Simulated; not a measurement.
# C2H2OSn at 2 levels of theory: results, times and hardware

C2H2OSn (SMILES [CH2][C]1=[Sn+][O]1) has 6 atoms, and is taken here with a charge of +1 and with spin multiplicity 2. A run at the r²SCAN-D4/def2-SVP level (78 basis functions) took 5.1 s, on 1 thread of an Arm Neoverse V1. Every run below took under ten seconds.

Neighbour distances include: Sn–O 2.19 Å, Sn–C 2.43 Å, C–O 1.27 Å, C–C 1.29 Å. Single points, computed with an electronic-structure code. Settings: unrestricted. Hardware for each run: 1 thread of an Arm Neoverse V1.

| Method | Basis | Energy (hartree) | Wall time | Notes |
| --- | --- | --- | --- | --- |
| r²SCAN-D4 | def2-SVP (78 functions) | −366.47681 | 5.1 s | no search from other starts; core potential |
| HF | STO-3G (44 functions) | −6112.82989 | 8.4 s |  |

No ratio is drawn from the two times, since the runs differ in settings. ⟨S²⟩ of the unrestricted determinant reaches 0.95, against 0.75 for a pure spin state.

The r²SCAN-D4/def2-SVP run was launched with `dft run input.yaml --threads 1 --pin off --max-ram 2610MiB --events-out events.jsonl --progress --plain --runs-dir runs`.

Times are wall-clock times, each measured once on a shared host, where other jobs can slow it. The program was a development build of December 2026, and later builds may differ in speed. Unless noted, its times include a search for a lower state from other starts. The results hold for the settings shown, and need not be converged.
